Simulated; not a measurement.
# CHAlF2O at 2 levels of theory: results, times and hardware

CHAlF2O has 6 atoms, and is taken here as neutral and with spin multiplicity 3, which need not be its ground state. A run at the PBE0/def2-TZVPD level (209 basis functions) finished in 2.0 min, on 1 thread of an AMD EPYC (Zen 3).

Neighbour distances: Al–F 1.67 Å, Al–C 2.25 Å, C–O 1.12 Å, Al–H 1.57 Å. Single point, computed with an electronic-structure code. Settings: def2-TZVPD (209 functions); unrestricted. PBE0 took 2.0 min on 1 thread of an AMD EPYC (Zen 3). Result: energy −555.68224 hartree.

Another geometry was used too. Neighbour distances: Al–F 1.64 to 1.65 Å, Al–C 2.13 Å, C–O 1.12 Å, Al–H 1.51 Å. Single point, computed with an electronic-structure code. Settings: def2-SVP (79 functions); unrestricted; no search from other starts. r²SCAN-D4 took 9.6 s on 1 thread of an AMD EPYC (Zen 3). Result: energy −555.49018 hartree.

The PBE0/def2-TZVPD run was launched with `dft run input.yaml --threads 1 --pin off --max-ram 2610MiB --events-out events.jsonl --progress --plain --runs-dir runs`.

Times are wall-clock times, each measured once on a host shared with other jobs, which makes it rough. The times of the program are those of a development build of December 2026. Unless noted, its times include a search for a lower state from other starts. Results belong to these settings; their convergence is not shown here.
